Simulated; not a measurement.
# C5H6BNS at 3 levels of theory: results, times and hardware

C5H6BNS (SMILES Bc1ncsc1C=C) has 14 atoms, and is taken here as neutral and with spin multiplicity 1. A run at the CCSD(T)/def2-SVP level (146 basis functions) finished in 2.7 min, on 2 threads of an AMD EPYC (Zen 3). Every run below took under five minutes.

Neighbour distances include: C–S 1.74 to 1.77 Å, C–N 1.30 to 1.39 Å, C–C 1.35 to 1.45 Å, B–C 1.54 Å. Single points, computed with an electronic-structure code. Hardware for each run: 2 threads of an AMD EPYC (Zen 3).

| Method | Basis | Energy (hartree) | Correlation energy (hartree) | Wall time | Notes |
| --- | --- | --- | --- | --- | --- |
| MP2 | def2-TZVPP (343 functions) | −670.81654 | −1.26413 | 71 s | 12 frozen orbitals |
| CCSD(T) | def2-SVP (146 functions) | −670.24282 | −1.13201 | 2.7 min | 12 frozen orbitals |

No cost ratio is given, since the runs differ in settings.

Another geometry was used too. Neighbour distances include: C–S 1.73 to 1.75 Å, C–N 1.27 to 1.37 Å, C–C 1.33 to 1.44 Å, B–C 1.53 Å. Single point, computed with an electronic-structure code. Settings: def2-SVP (146 functions); no search from other starts. r²SCAN-D4 took 11 s on 2 threads of an AMD EPYC (Zen 3). Result: energy −671.37014 hartree, HOMO–LUMO gap 3.45 eV.

The CCSD(T)/def2-SVP run was launched with `dft run input.yaml --threads 2 --pin off --max-ram 5220MiB --events-out events.jsonl --progress --plain --runs-dir runs`.

Each time is the wall time of a single run on a shared host, where other jobs can slow it. The times of the program are those of a development build of December 2026. Unless noted, its times include a search for a lower state from other starts. The results hold for the settings shown, and need not be converged.
